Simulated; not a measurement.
# How long does CCSDT(Q) take for GaAlPH?

GaAlPH has 4 atoms, and is taken here with a charge of +1 and with spin multiplicity 4, which need not be its ground state. A run at the CCSDT(Q)/cc-pVDZ level (68 basis functions) took 2.1 min, on 1 thread of an Arm Neoverse V1.

Neighbour distances: Ga–P 2.17 Å, Ga–Al 2.47 Å, P–H 1.43 Å. Single points, run with an electronic-structure code. Hardware for each run: 1 thread of an Arm Neoverse V1.

| Method | Basis | Energy (hartree) | Correlation energy (hartree) | Wall time | Notes |
| --- | --- | --- | --- | --- | --- |
| PBE | cc-pVDZ (68 functions) | −2508.27462 | – | 8.0 s | unrestricted |
| revPBE | cc-pVDZ (68 functions) | −2508.60870 | – | 8.5 s | unrestricted |
| r²SCAN | cc-pVDZ (68 functions) | −2508.79115 | – | 20 s | unrestricted; also forces |
| HF | cc-pVDZ (68 functions) | −2506.16662 | – | 8.0 s | unrestricted |
| B3LYP | cc-pVDZ (68 functions) | −2508.94331 | – | 11 s | unrestricted |
| CAM-B3LYP | cc-pVDZ (68 functions) | −2508.97171 | – | 11 s | unrestricted |
| PBE0 | cc-pVDZ (68 functions) | −2508.36427 | – | 17 s | unrestricted; also forces |
| B2PLYP | cc-pVDZ (68 functions) | −2508.18770 | – | 9.0 s | 24 frozen orbitals; unrestricted |
| MP2 | cc-pVDZ (68 functions) | −2506.32621 | −0.16624 | 21 s | 24 frozen orbitals; restricted open-shell; also forces |
| RPA@PBE | cc-pVDZ (68 functions) | −2506.47603 | −0.35016 | 10 s | 24 frozen orbitals; unrestricted |
| CCSD | cc-pVDZ (68 functions) | −2506.38718 | −0.22056 | 38 s | 19 frozen orbitals; unrestricted |
| CCSD(T) | 6-31G (57 functions) | −2506.05826 | −0.27481 | 16 s | 19 frozen orbitals; restricted open-shell; no search from other starts; also forces |
| CCSDT(Q) | cc-pVDZ (68 functions) | −2506.37759 | −0.21096 | 2.1 min | 24 frozen orbitals; unrestricted |

No ratio to PBE/cc-pVDZ is drawn for the higher levels, because of different settings or searches for a lower state.

The CCSDT(Q)/cc-pVDZ run was launched with `dft run in.yaml --threads 1 --pin off --events-out ev --progress --plain --max-ram 2393MiB`.

Times are wall-clock times, each measured once on a shared host, where other jobs can slow it. The program was a development build of December 2026, and later builds may differ in speed. Unless noted, its times include a search for a lower state from other starts. The results hold for the settings shown, and need not be converged.
